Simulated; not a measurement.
# CH3OSi2 at 6 levels of theory: results, times and hardware

CH3OSi2 has 7 atoms, and is taken here with a charge of +1 and with spin multiplicity 1. A run at the CCSD(T)/def2-TZVPP level (188 basis functions) needed 32 s, on 2 threads of an Arm Neoverse V2.

Neighbour distances include: Si–Si 2.13 Å, Si–O 1.58 Å, Si–C 1.75 to 1.77 Å, Si–H 1.48 Å. Single points, run with an electronic-structure code. Settings: def2-TZVPP (188 functions). Hardware for each run: 2 threads of an Arm Neoverse V2.

| Method | Energy (hartree) | Correlation energy (hartree) | HOMO–LUMO gap (eV) | Wall time | Notes |
| --- | --- | --- | --- | --- | --- |
| PBE-D4 | −693.45490 | – | – | 1.6 s |  |
| r²SCAN-D4 | −693.76266 | – | – | 3.5 s |  |
| B3LYP-D4 | −693.91908 | – | – | 2.2 s |  |
| PBE0-D4 | −693.50558 | – | 6.38 | 2.5 s |  |
| ωB97M-V | −693.79615 | – | – | 8.0 s |  |
| CCSD(T) | −692.76306 | −0.64794 | – | 32 s | 12 frozen orbitals |

At the same numerical settings on the same kind of machine, r²SCAN-D4 took about 2.1 times as long as PBE-D4, ωB97M-V about 4.9 times and CCSD(T) about 19 times.

The CCSD(T) run was launched with `dft run in.yaml --threads 2 --pin off --events-out ev --progress --plain --max-ram 4352MiB`.

Each time is the wall time of a single run on a shared host, where other jobs can slow it. The program was a development build of December 2026, and later builds may differ in speed. Unless noted, its times include a search for a lower state from other starts. The results hold for the settings shown, and need not be converged.
